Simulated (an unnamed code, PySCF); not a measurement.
# How long does PBE0 take for C3H9Si?

C3H9Si (SMILES C[CH+]C[SiH3]) has 13 atoms, and is taken here with a charge of +1 and with spin multiplicity 1. An NMR calculation at the PBE0/pcSseg-1 level (120 basis functions) needed 6.9 s in PySCF, on 1 thread of an Arm Neoverse V1.

Neighbour distances: Si–C 2.13 Å, C–C 1.37 to 1.46 Å, Si–H 1.46 Å, C–H 1.08 to 1.09 Å. Single points, run with the unnamed code. Each one ran with 1 thread of an AMD EPYC 7R43 (Zen 3).
- r²SCAN-D4 (def2-SVP, 105 functions; no search from other starts): energy −408.63443 hartree
- HF (STO-3G, 33 functions): energy −402.83383 hartree

Another geometry was used too. Neighbour distances: Si–C 2.08 Å, C–C 1.39 to 1.47 Å, Si–H 1.48 Å, C–H 1.10 to 1.11 Å. NMR calculation, run with PySCF 2.14.0 (with in-house routines). Settings: pcSseg-1 (120 functions); density fitting. PBE0 took 6.9 s on 1 thread of an Arm Neoverse V1. Result: mean C shielding 58.2 ppm, mean H shielding 26.16 ppm, HOMO–LUMO gap 6.90 eV.

The r²SCAN-D4/def2-SVP run was launched with `dft run input.yaml --threads 1 --pin off --max-ram 2610MiB --events-out events.jsonl --progress --plain --runs-dir runs`.

Each time is the wall time of a single run on a host shared with other jobs, which makes it rough. The unnamed code was a development build of December 2026. Results belong to these settings; their convergence is not shown here.
